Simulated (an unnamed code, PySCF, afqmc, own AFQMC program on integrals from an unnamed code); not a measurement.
# How long does CCSD(T) take for C3H11NOSi?

C3H11NOSi has 17 atoms, and is taken here as neutral and with spin multiplicity 1. A run at the CCSD(T)/def2-TZVPP level (351 basis functions) finished in 10 s in the unnamed code, on one NVIDIA H100 GPU and 1 thread of an AMD EPYC 7R13 (Zen 3).

Neighbour distances include: Si–O 1.67 Å, Si–N 1.73 Å, C–O 1.40 Å, C–N 1.44 Å. Single points, run with the unnamed code. Each one ran with one NVIDIA H100 GPU and 1 thread of an AMD EPYC 7R13 (Zen 3).

| Method | Basis | Energy (hartree) | Correlation energy (hartree) | Wall time | Notes |
| --- | --- | --- | --- | --- | --- |
| PBE | def2-TZVP (258 functions) | −540.08252 | – | 4.8 s | unrestricted |
| r²SCAN | def2-TZVP (258 functions) | −540.38475 | – | 3.4 s | unrestricted |
| HF | def2-SVP (143 functions) | −538.01744 | – | 4.1 s | unrestricted |
| B3LYP | def2-TZVP (258 functions) | −540.59096 | – | 2.8 s | unrestricted |
| PBE0 | def2-TZVP (258 functions) | −540.13950 | – | 3.0 s | unrestricted |
| ωB97M-V | def2-TZVP (258 functions) | −540.41527 | – | 6.5 s | unrestricted |
| B2PLYP | def2-TZVP (258 functions) | −540.21960 | – | 5.5 s | 10 frozen orbitals; unrestricted |
| MP2 | def2-QZVPP (685 functions) | −539.61338 | −1.17920 | 8.5 s | 10 frozen orbitals |
| CCSD(T) | def2-TZVPP (351 functions) | −539.61826 | −1.20578 | 10 s | 10 frozen orbitals |

No ratio to PBE/def2-TZVP is drawn for the higher levels, because of different settings or searches for a lower state.

The geometry is the same as above. Single point, computed with afqmc (an in-house AFQMC program). Settings: def2-SVP (143 functions); 38 correlated electrons; integrals made beforehand. AFQMC/CISD (phaseless, with the CISD trial state; statistical error 0.79 millihartree). Result: energy −539.00467 hartree.

Another geometry was used too. Neighbour distances include: Si–O 1.62 Å, Si–N 1.72 Å, C–O 1.39 Å, C–N 1.44 Å. NMR calculations, run with PySCF 2.14.0 (with in-house routines). Settings: density fitting. Hardware for each run: 1 thread of an Arm Neoverse V1.

| Method | Basis | Mean C shielding (ppm) | Mean H shielding (ppm) | HOMO–LUMO gap (eV) | Notes |
| --- | --- | --- | --- | --- | --- |
| PBE | pcSseg-1 (164 functions) | 138.0 | 28.18 | 4.96 | also field gradients and a triplet excitation |
| PBE0 | def2-TZVP (258 functions) | 146.4 | 28.53 | 6.97 |  |

The CCSD(T)/def2-TZVPP run was launched with `dft run in.yaml --threads 1 --pin off --events-out ev --progress --plain --max-ram 24576MiB --backend cuda --devices 0, --max-vram 18GiB`.

Each time is the wall time of a single run on a shared host, where other jobs can slow it. Other jobs may have used the GPU too. The unnamed code was a development build of December 2026, and later builds may differ in speed. Unless noted, its times include a search for a lower state from other starts. The results hold for the settings shown, and need not be converged.
